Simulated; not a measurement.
C2HNaO at 2 levels of theory: results, times and hardware

C2HNaO has 5 atoms, and is taken here as neutral and with spin multiplicity 1. A run at the r²SCAN-D4/def2-SVP level (62 basis functions) took 1.1 s, on 1 thread of an Intel Xeon Platinum 8375C (Ice Lake).

Neighbour distances include: Na–O 1.97 Å, Na–C 2.16 to 2.60 Å, C–O 1.23 Å, C–C 1.24 Å. Single points, computed with an electronic-structure code. Hardware for each run: 1 thread of an Intel Xeon Platinum 8375C (Ice Lake).

Method     Basis                    Energy (hartree)  Wall time  Notes
r²SCAN-D4  def2-SVP (62 functions)  −314.00305        1.1 s      no search from other starts
HF         STO-3G (25 functions)    −308.99138        0.12 s

No ratio is drawn from the two times, since the runs differ in settings.

The r²SCAN-D4/def2-SVP run was launched with:
    dft run input.yaml --threads 1 --pin off --max-ram 2610MiB --events-out events.jsonl --progress --plain --runs-dir runs

Times are wall-clock times, each measured once on a shared host, where other jobs can slow it. The times of the program are those of a development build of December 2026. Unless noted, its times include a search for a lower state from other starts. Results belong to these settings; their convergence is not shown here.
